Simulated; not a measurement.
# ZnGaGeH3: results and run times by method

ZnGaGeH3 has 6 atoms, and is taken here as neutral and with spin multiplicity 1. A run at the r²SCAN-D4/def2-SVP level (110 basis functions) needed 2.5 s, on 2 threads of an Arm Neoverse V2. Every run below took under ten seconds.

Neighbour distances: Ga–Ge 3.00 Å, Zn–Ga 2.73 Å, Ge–H 1.71 to 1.76 Å. Single points, run with an electronic-structure code. Each run used 2 threads of an Arm Neoverse V2.

| Method | Basis | Energy (hartree) | HOMO–LUMO gap (eV) | Wall time | Notes |
| --- | --- | --- | --- | --- | --- |
| r²SCAN-D4 | def2-SVP (110 functions) | −5782.21619 | 2.89 | 2.5 s | no search from other starts |
| HF | STO-3G (57 functions) | −5711.41548 | – | 7.2 s |  |

No ratio is drawn from the two times, since the runs differ in settings.

The r²SCAN-D4/def2-SVP run was launched with `dft run input.yaml --threads 2 --pin off --max-ram 4350MiB --events-out events.jsonl --progress --plain --runs-dir runs`.

Each time is the wall time of a single run on a host shared with other jobs, which makes it rough. The program was a development build of December 2026, and later builds may differ in speed. Unless noted, its times include a search for a lower state from other starts. The results hold for the settings shown, and need not be converged.
